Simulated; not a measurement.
# Timings for Ga32Sb31: PBEsol and HSE06

The system is a supercell of composition Ga32Sb31 with a charge of +3 per cell. A run at the HSE06 level (63 atoms, 1×1×1 shifted k mesh) finished in 85 s, on one NVIDIA H100 GPU and 4 threads of an AMD EPYC 7R13 (Zen 3). Every run below took under five minutes.

Cell: 63 atoms, edges of 12.227 Å, angles of 90°, 29.01 Å³ per atom. Single point with forces, populations and analysis of states, run with an electronic-structure code. Settings: plane waves to 420 eV with PAW; a 1×1×1 shifted k mesh; no spin polarisation; symmetry off. HSE06 took 85 s on one NVIDIA H100 GPU and 4 threads of an AMD EPYC 7R13 (Zen 3). Result: largest force 0.065 eV/Å.

At one k point in this cell, the results of HSE06 may be off.

Starting cell: 63 atoms, edges of 12.227 Å, angles of 90°, 29.01 Å³ per atom. Its atoms' positions may differ from those above. Relaxation of the atoms, run with an electronic-structure code. Further output: populations and fields on a grid. Settings: plane waves to 420 eV with PAW; a 1×1×1 shifted k mesh; no spin polarisation; symmetry off. PBEsol took 43 s on one NVIDIA H100 GPU and 4 threads of an AMD EPYC 7R13 (Zen 3). Result: gap 0.10 eV.

The HSE06 run was launched with `dft run in.yaml --threads 4 --pin off --max-ram 42750MiB --runs-dir r --events-out ev --progress --plain --backend cuda --devices 0, --max-vram 37GiB`.

Times are wall-clock times, each measured once on a shared host, where other jobs can slow it. Other jobs may have used the GPU too. The program was a development build of December 2026, and later builds may differ in speed. Gaps lie between the cell's highest filled and lowest empty level on the k mesh. Results belong to these settings; their convergence is not shown here.
